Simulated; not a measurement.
# C2H6Cl2MoN2: results and run times by method

C2H6Cl2MoN2 has 13 atoms, and is taken here with a charge of +1 and with spin multiplicity 2. A run at the PBE0-D4/def2-TZVP level (274 basis functions) finished in 30 s, on 4 threads of an Arm Neoverse V1. Every run below took under a minute.

Neighbour distances: Mo–Cl 2.30 Å, Mo–N 1.73 Å, C–N 1.42 Å, C–H 1.10 Å. Single points, run with an electronic-structure code. Settings: def2-TZVP (274 functions); unrestricted; no search from other starts; core potential. Each run used 4 threads of an Arm Neoverse V1.
- PBE-D4 (started from an earlier run): 10 s; energy −1177.32688 hartree
- LC-ωPBE (started from an earlier run): 27 s; energy −1177.45403 hartree
- PBE0-D4: 30 s; energy −1177.32820 hartree

No ratio to PBE-D4 is drawn for LC-ωPBE or PBE0-D4, because of different settings or a start from an earlier run.

The PBE0-D4 run was launched with `dft run in.yaml --threads 4 --pin off --events-out ev --progress --plain --max-ram 4787MiB`.

Each time is the wall time of a single run on a host shared with other jobs, which makes it rough. The times of the program are those of a development build of December 2026. Results belong to these settings; their convergence is not shown here.
